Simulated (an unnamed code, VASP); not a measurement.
# Te at 3 levels of theory: results, times and hardware

The system is a periodic cell of composition Te.

Cell: 1 atom, edges of 3.189, 3.188 and 3.224 Å, angles of 90°, 89.9° and 90°, 32.78 Å³ per atom. Single points with forces, stress, bands on a path, DOS, Bader charges and populations, computed with the unnamed code. Settings: an 18×18×16 k mesh; no spin polarisation. Hardware for each run: 1 thread of an Arm Neoverse V1.

| Method | Basis | Gap (eV) | Pressure (GPa) | Wall time | Notes |
| --- | --- | --- | --- | --- | --- |
| PBE | PAW, 420 eV | none | 0.0 | 80 s |  |
| r²SCAN | PAW, 500 eV | none | −0.6 | 2.6 min | also fields on a grid |

No cost ratio is given, since the runs differ in settings.

Another cell: 4 atoms, space group C2/m, edges of 4.692, 4.692 and 10.674 Å, angles of 79.6°, 79.6° and 61.6°, 50.53 Å³ per atom. Single point with forces, stress and fields on a grid, computed with VASP 6.6.1. Settings: plane waves to 400 eV with PAW (Te); a 3×3×1 k mesh; no spin polarisation. HSE06 result: no gap, pressure 17.3 GPa, largest force 17.670 eV/Å.

The forces show that the atoms are well away from equilibrium. HSE06 includes a first step with PBE.

Each step of the HSE06 run was launched with `mpirun -np 1 vasp_std > vasp.out`.

Times are wall-clock times, each measured once on a host shared with other jobs, which makes it rough. The unnamed code was a development build of December 2026, and later builds may differ in speed. The 3×3×1 mesh is coarse, and a denser one would cost more. The results hold for the settings shown, and need not be converged.
